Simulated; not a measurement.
# Timings for CsAu2: PBEsol and r²SCAN

The system is a crystal of composition CsAu2. A relaxation of cell and atoms at the r²SCAN level (3 atoms, 12×12×10 k mesh) needed 4.0 min, on 1 thread of an Arm Neoverse V2.

Starting cell: 3 atoms, space group P6/mmm, edges of 5.036, 5.036 and 4.374 Å, angles of 90°, 90° and 120°, 32.03 Å³ per atom. Relaxation of cell and atoms, run with an electronic-structure code. Settings: plane waves to 500 eV with PAW; a 12×12×10 k mesh; no spin polarisation. r²SCAN took 4.0 min on 1 thread of an Arm Neoverse V2. Result: relaxed volume 33.27 Å³/atom, no gap.

Starting cell: 3 atoms, space group P6/mmm, edges of 4.980, 4.980 and 4.278 Å, angles of 90°, 90° and 120°, 30.63 Å³ per atom. Relaxation of cell and atoms, computed with an electronic-structure code. Settings: plane waves to 420 eV with PAW; a 12×12×10 k mesh; no spin polarisation. PBEsol took 3.2 min on 1 thread of an Arm Neoverse V1. Result: relaxed volume 31.89 Å³/atom, no gap.

The r²SCAN run was launched with `dft run input.yaml --threads 1 --pin off --max-ram 2560MiB --backend cpu --events-out ev --progress --plain --runs-dir out`.

Times are wall-clock times, each measured once on a shared host, where other jobs can slow it. The times of the program are those of a development build of December 2026. Results belong to these settings; their convergence is not shown here.
